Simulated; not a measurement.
# Timings for C12H14FeO2: PBE, CCSD(T) and more

C12H14FeO2 has 29 atoms, and is taken here as neutral and with spin multiplicity 1. A run at the CCSD(T)/def2-SVP level (297 basis functions) took 21 s, on one NVIDIA H100 GPU and 2 threads of an AMD EPYC 7R13 (Zen 3), building on an earlier run.

Neighbour distances: Fe–C 2.03 to 2.06 Å, C–O 1.36 to 1.42 Å, C–C 1.44 Å, C–H 1.10 to 1.11 Å. Single points, run with an electronic-structure code. Settings: no search from other starts. Each run used one NVIDIA H100 GPU and 2 threads of an AMD EPYC 7R13 (Zen 3).

| Method | Basis | Energy (hartree) | Correlation energy (hartree) | HOMO–LUMO gap (eV) | Wall time | Notes |
| --- | --- | --- | --- | --- | --- | --- |
| PBE-D4 | def2-SVP (297 functions) | −1878.34079 | – | 2.87 | 2.1 s | started from an earlier run |
| r²SCAN-D4 | def2-TZVP (563 functions) | −1879.77319 | – | 3.25 | 3.3 s | density fitting; started from an earlier run |
| HF | STO-3G (102 functions) | −1853.24981 | – | 13.27 | 1.4 s |  |
| PBE0-D4 | def2-SVP (297 functions) | −1878.34857 | – | 6.00 | 2.0 s | started from an earlier run |
| MP2 | def2-TZVP (563 functions) | −1877.80818 | −3.09220 | – | 4.6 s | 19 frozen orbitals; started from an earlier run |
| CCSD(T) | def2-SVP (297 functions) | −1876.55293 | −2.67697 | – | 21 s | 19 frozen orbitals; started from an earlier run |

No ratio to PBE-D4/def2-SVP is drawn for the higher levels, because of different settings or a start from an earlier run.

The CCSD(T)/def2-SVP run was launched with `dft run in.yaml --threads 2 --pin off --events-out ev --progress --plain --max-ram 32768MiB --backend cuda --devices 0, --max-vram 18GiB`.

Each time is the wall time of a single run on a shared host, where other jobs can slow it. Other jobs may have used the GPU too. The program was a development build of December 2026, and later builds may differ in speed. The results hold for the settings shown, and need not be converged.
